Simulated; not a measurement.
# Timings for BH4OCl: PBE, CCSD(T) and more

BH4OCl has 7 atoms, and is taken here as neutral and with spin multiplicity 1. A run at the CCSD(T)/def2-TZVPP level (160 basis functions) took 21 s, on 2 threads of an Arm Neoverse V1.

Neighbour distances: B–Cl 1.84 Å, B–O 1.65 Å, O–H 0.97 Å, B–H 1.20 Å. Single points, run with an electronic-structure code. Each one ran with 2 threads of an Arm Neoverse V1.

| Method | Basis | Energy (hartree) | Correlation energy (hartree) | HOMO–LUMO gap (eV) | Wall time | Notes |
| --- | --- | --- | --- | --- | --- | --- |
| BLYP-D4 | def2-TZVPP (160 functions) | −562.73889 | – | – | 1.4 s |  |
| PBE-D4 | def2-TZVPP (160 functions) | −562.45490 | – | – | 1.4 s |  |
| B97M-V | def2-TZVPP (160 functions) | −562.63582 | – | – | 6.0 s |  |
| r²SCAN-D4 | def2-TZVPP (160 functions) | −562.68359 | – | – | 3.0 s |  |
| HF | STO-3G (23 functions) | −555.16427 | – | – | 0.10 s |  |
| B3LYP-D4 | def2-TZVPP (160 functions) | −562.80033 | – | – | 1.9 s |  |
| PBE0-D4 | def2-TZVPP (160 functions) | −562.50247 | – | 7.21 | 1.9 s |  |
| ωB97M-V | def2-TZVPP (160 functions) | −562.70129 | – | – | 6.0 s |  |
| PBE-QIDH | def2-TZVPP (160 functions) | −562.40605 | – | – | 3.3 s | 7 frozen orbitals |
| MP2 | def2-QZVPP (304 functions) | −562.09620 | −0.61656 | – | 9.5 s | 7 frozen orbitals |
| RPA@PBE | def2-TZVPP (160 functions) | −562.36440 | −0.93481 | – | 2.9 s | 7 frozen orbitals |
| CCSD(T) | def2-TZVPP (160 functions) | −562.08577 | −0.62387 | – | 21 s | 7 frozen orbitals |

At the same numerical settings on the same kind of machine, PBE-QIDH/def2-TZVPP took about 2.4 times as long as PBE-D4/def2-TZVPP, RPA@PBE/def2-TZVPP about 2.2 times and CCSD(T)/def2-TZVPP about 16 times. No ratio to PBE-D4/def2-TZVPP is drawn for MP2/def2-QZVPP, since the runs differ in settings.

The CCSD(T)/def2-TZVPP run was launched with `dft run in.yaml --threads 2 --pin off --events-out ev --progress --plain --max-ram 4352MiB`.

Times are wall-clock times, each measured once on a shared host, where other jobs can slow it. The program was a development build of December 2026, and later builds may differ in speed. Unless noted, its times include a search for a lower state from other starts. Results belong to these settings; their convergence is not shown here.
